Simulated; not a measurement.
# Timings for C5H6O2: r²SCAN, CCSD(T) and more

C5H6O2 (SMILES OC1=CC=CC1O) has 13 atoms, and is taken here as neutral and with spin multiplicity 1. A run at the CCSD(T)/def2-SVP level (128 basis functions) finished in 13 s, on 2 threads of an Intel Xeon 6975P-C (Granite Rapids).

Neighbour distances: C–O 1.34 to 1.42 Å, C–C 1.35 to 1.52 Å, O–H 0.97 Å, C–H 1.09 to 1.11 Å. Single points, run with an electronic-structure code. Hardware for each run: 2 threads of an Intel Xeon 6975P-C (Granite Rapids).
- MP2 (def2-TZVPP, 301 functions; 7 frozen orbitals): 8.4 s; energy −343.90998 hartree, correlation energy −1.27022 hartree
- CCSD(T) (def2-SVP, 128 functions; 7 frozen orbitals): 13 s; energy −343.34881 hartree, correlation energy −1.10701 hartree

No ratio is drawn from the two times, since the runs differ in settings.

Another geometry was used too. Neighbour distances: C–O 1.35 to 1.41 Å, C–C 1.34 to 1.52 Å, O–H 0.96 to 0.97 Å, C–H 1.07 to 1.10 Å. Single point, run with an electronic-structure code. Settings: def2-SVP (128 functions); no search from other starts. r²SCAN-D4 took 1.4 s on 2 threads of an Intel Xeon 6975P-C (Granite Rapids). Result: energy −344.09171 hartree, HOMO–LUMO gap 3.39 eV.

The CCSD(T)/def2-SVP run was launched with `dft run input.yaml --threads 2 --pin off --max-ram 5220MiB --events-out events.jsonl --progress --plain --runs-dir runs`.

Times are wall-clock times, each measured once on a host shared with other jobs, which makes it rough. The program was a development build of December 2026, and later builds may differ in speed. Unless noted, its times include a search for a lower state from other starts. The results hold for the settings shown, and need not be converged.
